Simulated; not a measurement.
# The cost of calculations on SiHCl2

SiHCl2 has 4 atoms, and is taken here with a charge of −1 and with spin multiplicity 1. A run at the CCSD(T)/def2-TZVPPD level (167 basis functions) needed 11 s, on 2 threads of an Arm Neoverse V1.

Neighbour distances: Si–Cl 2.22 Å, Si–H 1.54 Å. Single points, run with an electronic-structure code. Settings: def2-TZVPPD (167 functions). Each run used 2 threads of an Arm Neoverse V1.
- PBE-D4: 1.8 s; energy −1210.14559 hartree
- r²SCAN-D4: 4.0 s; energy −1210.57656 hartree
- B3LYP-D4: 3.0 s; energy −1210.72603 hartree
- PBE0-D4: 2.8 s; energy −1210.24353 hartree, HOMO–LUMO gap 4.75 eV
- ωB97M-V: 7.5 s; energy −1210.60208 hartree
- CCSD(T) (15 frozen orbitals): 11 s; energy −1209.24093 hartree, correlation energy −0.57880 hartree

On like hardware and at like settings, r²SCAN-D4 took about 2.2 times as long as PBE-D4, ωB97M-V about 4.2 times and CCSD(T) about 5.8 times.

The CCSD(T) run was launched with `dft run in.yaml --threads 2 --pin off --events-out ev --progress --plain --max-ram 4352MiB`.

Times are wall-clock times, each measured once on a host shared with other jobs, which makes it rough. The times of the program are those of a development build of December 2026. Unless noted, its times include a search for a lower state from other starts. The results hold for the settings shown, and need not be converged.
